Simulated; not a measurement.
# Timings for Si3H6: PBE, CCSD(T) and more

Si3H6 has 9 atoms, and is taken here with a charge of −1 and with spin multiplicity 2. A run at the CCSD(T)/def2-TZVPD level (183 basis functions) finished in 5.8 min, on 4 threads of an Arm Neoverse V1, building on an earlier run.

Neighbour distances: Si–Si 2.32 Å, Si–H 1.50 to 1.52 Å. Single points, run with an electronic-structure code. Settings: def2-TZVPD (183 functions); unrestricted; no search from other starts; started from an earlier run. Each run used 4 threads of an Arm Neoverse V1.
- PBE-D4 (also forces): 3.6 s; energy −871.62989 hartree
- revPBE-D4: 3.3 s; energy −871.92764 hartree
- r²SCAN-D4: 7.5 s; energy −871.99434 hartree
- B3LYP-D4: 5.0 s; energy −872.15776 hartree
- PBE0-D4: 2.8 s; energy −871.71220 hartree
- CCSD(T) (15 frozen orbitals): 5.8 min; energy −870.70040 hartree, correlation energy −0.45598 hartree

No ratio to PBE-D4 is drawn for the higher levels, since the runs differ in settings. The highest filled level lies above zero in at least one run, where the extra charge is then held only by the finite basis.

The CCSD(T) run was launched with `dft run in.yaml --threads 4 --pin off --events-out ev --progress --plain --max-ram 3916MiB`.

Times are wall-clock times, each measured once on a host shared with other jobs, which makes it rough. The times of the program are those of a development build of December 2026. Results belong to these settings; their convergence is not shown here.
